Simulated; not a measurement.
# How long does CCSD(T) take for CKOSi?

CKOSi (SMILES O=[C]1[Si][K-]1) has 4 atoms, and is taken here with a charge of −1 and with spin multiplicity 1. A run at the CCSD(T)/def2-TZVPPD level (161 basis functions) needed 74 s, on 2 threads of an Arm Neoverse V2. Every run below took under five minutes.

Neighbour distances: K–Si 3.09 Å, K–C 3.07 Å, Si–C 1.78 Å, C–O 1.22 Å. Single points, run with an electronic-structure code. Each one ran with 2 threads of an Arm Neoverse V2.

| Method | Basis | Energy (hartree) | Correlation energy (hartree) | HOMO–LUMO gap (eV) | Wall time | Notes |
| --- | --- | --- | --- | --- | --- | --- |
| PBE0 | def2-TZVPD (156 functions) | −1002.36823 | – | 1.12 | 6.9 s | also forces |
| CCSD(T) | def2-TZVPPD (161 functions) | −1001.54667 | −0.74730 | – | 74 s | 12 frozen orbitals |

No cost ratio is given, since the runs differ in settings. The highest filled level lies above zero in at least one run, where the extra charge is then held only by the finite basis.

The CCSD(T)/def2-TZVPPD run was launched with `dft run input.yaml --threads 2 --pin off --max-ram 4350MiB --events-out events.jsonl --progress --plain --runs-dir runs`.

Times are wall-clock times, each measured once on a shared host, where other jobs can slow it. The times of the program are those of a development build of December 2026. Unless noted, its times include a search for a lower state from other starts. The results hold for the settings shown, and need not be converged.
